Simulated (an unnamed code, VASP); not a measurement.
# What r²SCAN cost for CaLaSi4

The system is a periodic cell of composition CaLaSi4. A run at the r²SCAN level (30 atoms, 3×3×3 k mesh) needed 24 s in the unnamed code, on 8 threads of an Arm Neoverse V2.

Cell: 30 atoms, space group I-4m2, edges of 9.631 Å, angles of 91.6°, 119.1° and 119.1°, 21.34 Å³ per atom. Single point with forces, stress and fields on a grid, computed with the unnamed code. Settings: plane waves to 500 eV with PAW; a 3×3×3 k mesh; no spin polarisation. r²SCAN took 24 s on 8 threads of an Arm Neoverse V2. Result: no gap, pressure 0.0 GPa, largest force 0.011 eV/Å.

Another cell: 30 atoms, space group I-4m2, edges of 9.548 Å, angles of 90.8°, 119.5° and 119.5°, 20.66 Å³ per atom. Single point with forces and stress, computed with VASP 6.6.1. Settings: plane waves to 520 eV with PAW (Ca_sv, La, Si); a 3×3×3 k mesh; no spin polarisation; PBEsol. Result: no gap, pressure 0.1 GPa, largest force 0.061 eV/Å.

The r²SCAN run was launched with `dft run input.yaml --threads 8 --pin off --max-ram 14336MiB --backend cpu --events-out ev --progress --plain --runs-dir out`.

Each time is the wall time of a single run on a host shared with other jobs, which makes it rough. The times of the unnamed code are those of a development build of December 2026. The results hold for the settings shown, and need not be converged.
